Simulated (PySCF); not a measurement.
# What BLYP and PBE0 cost for C4H11NO2Si

C4H11NO2Si (SMILES CC(=O)O[SiH2]N(C)C) has 19 atoms, and is taken here as neutral and with spin multiplicity 1. An NMR calculation at the PBE0/ANO-RCC-VDZP level (171 basis functions) needed 31 s in PySCF, on 1 thread of an Arm Neoverse V2. Every run below took under a minute.

Neighbour distances include: Si–O 1.66 Å, Si–N 1.71 Å, C–O 1.20 to 1.32 Å, C–N 1.44 Å. NMR calculations, run with PySCF 2.14.0 (with in-house routines). Settings: density fitting. Each one ran with 1 thread of an Arm Neoverse V2.

| Method | Basis | Mean C shielding (ppm) | Mean H shielding (ppm) | HOMO–LUMO gap (eV) | Wall time | Notes |
| --- | --- | --- | --- | --- | --- | --- |
| BLYP | 6-31G* (138 functions) | 126.2 | 29.52 | 4.34 | 20 s | also field gradients and a triplet excitation |
| LC-ωPBE | STO-3G (55 functions) | 185.9 | 31.21 | 12.79 | 11 s | also field gradients |
| PBE0 | ANO-RCC-VDZP (171 functions) | 123.5 | 28.86 | 6.67 | 31 s |  |

No ratio to BLYP/6-31G* is drawn for LC-ωPBE/STO-3G or PBE0/ANO-RCC-VDZP, since the runs differ in settings.

Times are wall-clock times, each measured once on a host shared with other jobs, which makes it rough. The results hold for the settings shown, and need not be converged.
